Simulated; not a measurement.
# What PBE and r²SCAN cost for Ce4Pt12BSi3

The system is a crystal of composition Ce4Pt12BSi3. A run at the r²SCAN level (20 atoms, 4×4×4 k mesh) needed 4.5 min, on 8 threads of an Intel Xeon 6975P-C (Granite Rapids).

Cell: 20 atoms, space group Cm, edges of 6.689, 7.847 and 7.847 Å, angles of 63.1°, 77.8° and 77.8°, 17.79 Å³ per atom. Single points with forces and stress, run with an electronic-structure code. Settings: a 4×4×4 k mesh.

| Method | Basis | Gap (eV) | Pressure (GPa) | Largest force (eV/Å) | Net moment (μB) | Wall time | Hardware | Notes |
| --- | --- | --- | --- | --- | --- | --- | --- | --- |
| PBE+U | PAW, 420 eV | none | 7.5 | 3.067 | – | 2.8 min | 4 threads, Intel Xeon 6975P-C (Granite Rapids) | U = 6 eV on Ce; no spin polarisation |
| r²SCAN | PAW, 500 eV | none | 5.0 | – | 4.56 | 4.5 min | 8 threads, Intel Xeon 6975P-C (Granite Rapids) | spin-polarised; also populations |

No ratio is drawn from the two times, since the runs differ in hardware and settings. The forces show that the atoms are well away from equilibrium.

The r²SCAN run was launched with `dft run input.yaml --threads 8 --pin off --max-ram 20480MiB --backend cpu --events-out ev --progress --plain --runs-dir out`.

Times are wall-clock times, each measured once on a host shared with other jobs, which makes it rough. The program was a development build of December 2026, and later builds may differ in speed. Some runs may not have reached the lowest state. The results hold for the settings shown, and need not be converged.
